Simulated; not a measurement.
# What PBE and PBE0 cost for C16H10

C16H10 has 26 atoms, and is taken here with a charge of −1 and with spin multiplicity 2. A run at the PBE0-D4/def2-SVP level (274 basis functions) needed 22 s, on 4 threads of an Arm Neoverse V1.

Neighbour distances: C–C 1.37 to 1.47 Å, C–H 1.10 Å. Single points, run with an electronic-structure code. Settings: def2-SVP (274 functions); unrestricted; no search from other starts. Each one ran with 4 threads of an Arm Neoverse V1.

| Method | Energy (hartree) | Wall time | Notes |
| --- | --- | --- | --- |
| PBE-D4 | −614.57482 | 12 s | started from an earlier run |
| PBE0-D4 | −614.62456 | 22 s |  |

No ratio is drawn from the two times, since the runs differ in settings. The highest filled level lies above zero in at least one run, where the extra charge is then held only by the finite basis.

The PBE0-D4 run was launched with `dft run in.yaml --threads 4 --pin off --events-out ev --progress --plain --max-ram 6963MiB`.

Each time is the wall time of a single run on a host shared with other jobs, which makes it rough. The times of the program are those of a development build of December 2026. Results belong to these settings; their convergence is not shown here.
